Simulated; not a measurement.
# How long does r²SCAN50 take for CH3AlFNS?

CH3AlFNS has 8 atoms, and is taken here with a charge of −1 and with spin multiplicity 2. A run at the r²SCAN50/def2-TZVPD level (230 basis functions) finished in 32 s, on 2 threads of an Arm Neoverse V2.

Neighbour distances include: Al–S 2.17 Å, Al–F 1.66 Å, C–S 1.87 Å, Al–N 1.70 Å. The geometry need not be a minimum. Single point, computed with an electronic-structure code. Settings: STO-3G (36 functions); unrestricted; density fitting. BHLYP-D3(BJ)-ATM took 1.3 s on 2 threads of an Arm Neoverse V2. Result: energy −824.88868 hartree.

Another geometry was used too. Neighbour distances include: Al–S 2.12 Å, Al–F 1.63 Å, C–S 1.80 Å, Al–N 1.86 Å. The geometry need not be a minimum. Single point with forces, computed with an electronic-structure code. Settings: def2-TZVPD (230 functions); unrestricted. r²SCAN50 took 32 s on 2 threads of an Arm Neoverse V2. Result: energy −835.12866 hartree.

The r²SCAN50/def2-TZVPD run was launched with `dft run in.yaml --threads 2 --pin off --events-out ev --progress --plain --max-ram 4352MiB`.

Times are wall-clock times, each measured once on a host shared with other jobs, which makes it rough. The times of the program are those of a development build of December 2026. Unless noted, its times include a search for a lower state from other starts. The results hold for the settings shown, and need not be converged.
